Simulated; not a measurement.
# Timings for Sc2PtS4: PBE and r²SCAN

The system is a crystal of composition Sc2PtS4. A run at the r²SCAN level (14 atoms, 6×6×6 k mesh) finished in 2.9 min, on 1 thread of an Arm Neoverse V2. Every run below took under five minutes.

Cell: 14 atoms, space group Imma, edges of 7.543 Å, angles of 122.8°, 116.2° and 91°, 21.76 Å³ per atom. Single points, computed with an electronic-structure code. Settings: a 6×6×6 k mesh; no spin polarisation. Each one ran with 1 thread of an Arm Neoverse V2.

| Method | Basis | Gap (eV) | Pressure (GPa) | Largest force (eV/Å) | Wall time | Notes |
| --- | --- | --- | --- | --- | --- | --- |
| PBE | PAW, 420 eV | 0.76 | – | – | 2.9 min | started from an earlier run; also bands on a path |
| r²SCAN | PAW, 500 eV | 1.01 | −1.0 | 0.080 | 2.9 min | also forces and stress |

No cost ratio is given, since the runs differ in settings.

The r²SCAN run was launched with `dft run input.yaml --threads 1 --pin off --max-ram 2560MiB --backend cpu --events-out ev --progress --plain --runs-dir out`.

Times are wall-clock times, each measured once on a shared host, where other jobs can slow it. The times of the program are those of a development build of December 2026. Gaps are read on the k mesh, which can miss the band edges. Results belong to these settings; their convergence is not shown here.
